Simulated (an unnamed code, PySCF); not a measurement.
# What PBE and CCSD(T) cost for PF2

PF2 has 3 atoms, and is taken here with a charge of +1 and with spin multiplicity 1. A run at the CCSD(T)/def2-QZVPP level (184 basis functions) took 1.9 s in the unnamed code, on one NVIDIA H100 GPU and 2 threads of an AMD EPYC 7R13 (Zen 3).

Neighbour distances: P–F 1.58 Å. Single points, run with the unnamed code.

| Method | Basis | Energy (hartree) | Correlation energy (hartree) | HOMO–LUMO gap (eV) | Wall time | Hardware | Notes |
| --- | --- | --- | --- | --- | --- | --- | --- |
| PBE | cc-pVDZ (46 functions) | −540.38059 | – | 4.44 | 2.1 s | 1 thread, Intel Xeon at 2.5 GHz |  |
| r²SCAN | cc-pVDZ (46 functions) | −540.60532 | – | – | 3.4 s | 1 thread, Intel Xeon at 2.5 GHz |  |
| HF | cc-pVDZ (46 functions) | −539.30206 | – | – | 1.7 s | 1 thread, Intel Xeon at 2.5 GHz | unrestricted |
| B3LYP | cc-pVDZ (46 functions) | −540.72938 | – | – | 2.2 s | 1 thread, Intel Xeon at 2.5 GHz |  |
| PBE0 | cc-pVDZ (46 functions) | −540.39306 | – | 6.89 | 2.1 s | 1 thread, Intel Xeon at 2.5 GHz |  |
| ωB97M-V | cc-pVDZ (46 functions) | −540.65983 | – | 11.61 | 7.6 s | 1 thread, Intel Xeon at 2.5 GHz |  |
| B2PLYP | cc-pVDZ (46 functions) | −540.44881 | – | – | 4.1 s | 1 thread, Intel Xeon at 2.5 GHz | 7 frozen orbitals |
| MP2 | cc-pVDZ (46 functions) | −539.78646 | −0.48449 | – | 2.8 s | 1 thread, Intel Xeon at 2.5 GHz | 7 frozen orbitals; unrestricted; density fitting; also forces |
| RPA@PBE | cc-pVDZ (46 functions) | −539.98975 | −0.73195 | – | 5.5 s | 1 thread, Intel Xeon at 2.5 GHz | 7 frozen orbitals |
| FIC-NEVPT4(SD)(2,4) | STO-3G (19 functions) | −532.85817 | – | – | 2.8 s | 1 thread, Intel Xeon at 2.5 GHz | frozen core |
| CCSD(T) | cc-pVDZ (46 functions) | −539.80965 | −0.50759 | – | 2.0 s | 1 thread, Intel Xeon at 2.5 GHz | 7 frozen orbitals |
| CCSD(T) | def2-QZVPP (184 functions) | −540.15526 | −0.71047 | – | 1.9 s | 1 × NVIDIA H100 + 2 threads, AMD EPYC 7R13 (Zen 3) | 7 frozen orbitals |
| BCCD(T) | cc-pVDZ (46 functions) | −539.81025 | −0.50819 | – | 2.4 s | 1 thread, Intel Xeon at 2.5 GHz | 7 frozen orbitals |
| CCSDT(Q) | cc-pVDZ (46 functions) | −539.81212 | −0.51005 | – | 39 s | 1 thread, Intel Xeon at 2.5 GHz | 7 frozen orbitals |

At the same numerical settings on the same kind of machine, CCSDT(Q)/cc-pVDZ took about 16 times as long as BCCD(T)/cc-pVDZ. CCSDT(Q)/cc-pVDZ lies 2.47 millihartree below CCSD(T)/cc-pVDZ. A busy host probably lengthened several of these runs.

Another geometry was used too. Neighbour distances: P–F 1.51 Å. Single points, run with PySCF 2.14.0. Settings: def2-TZVPP (104 functions); density fitting. Hardware for each run: 1 thread of an Intel Xeon at 2.3 GHz.

| Method | Energy (hartree) | Correlation energy (hartree) | HOMO–LUMO gap (eV) | Notes |
| --- | --- | --- | --- | --- |
| PBE-D4 | −540.50192 | – | 4.75 |  |
| r²SCAN-D4 | −540.73128 | – | 5.12 |  |
| B3LYP-D4 | −540.85867 | – | 6.75 |  |
| PBE-QIDH | −540.40858 | – | – | 7 frozen orbitals |
| MP2 | −540.06047 | −0.61658 | – | 7 frozen orbitals |
| CCSD(T) | −540.09080 | −0.64692 | – | 7 frozen orbitals |

MP2 gives 95 % of the correlation energy of CCSD(T).

The CCSD(T)/def2-QZVPP run was launched with `dft run in.yaml --threads 2 --pin off --events-out ev --progress --plain --max-ram 23808MiB --backend cuda --devices 0, --max-vram 18GiB`.

Times are wall-clock times, each measured once on a host shared with other jobs, which makes it rough. Other jobs may have used the GPU too. The unnamed code was a development build of December 2026, and later builds may differ in speed. Unless noted, its times include a search for a lower state from other starts. Results belong to these settings; their convergence is not shown here.
